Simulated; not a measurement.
# TaH2ClF4: results and run times by method

TaH2ClF4 has 8 atoms, and is taken here as neutral and with spin multiplicity 1. A geometry optimisation at the PBE0-D4/def2-SVP level (116 basis functions) took 49 s, on 2 threads of an Arm Neoverse V1. Every run below took under a minute.

Neighbour distances at the start: Ta–Cl 2.42 Å, Ta–F 1.84 to 1.88 Å, H–H 0.72 Å. No bond of normal length joins TaClF4 and H2, which come within 2.58 Å. Geometry optimisation, run with an electronic-structure code. Settings: def2-SVP (116 functions); core potential. PBE0-D4 took 49 s on 2 threads of an Arm Neoverse V1. Result: energy −917.09640 hartree, dipole 0.83 D.

Neighbour distances at the start: Ta–Cl 2.43 Å, Ta–F 1.85 to 1.89 Å, H–H 0.72 Å. No bond of normal length joins TaClF4 and H2, which come within 2.58 Å. Geometry optimisation, run with an electronic-structure code. Settings: def2-SVP (116 functions); core potential. PBE took 15 s on 4 threads of an Arm Neoverse V2. Result: energy −917.11995 hartree, dipole 0.84 D.

The PBE0-D4 run was launched with `dft run input.yaml --threads 2 --pin off --max-ram 3072MiB --backend cpu --events-out ev --progress --plain --runs-dir out`.

Each time is the wall time of a single run on a shared host, where other jobs can slow it. The program was a development build of December 2026, and later builds may differ in speed. Unless noted, its times include a search for a lower state from other starts. Results belong to these settings; their convergence is not shown here.
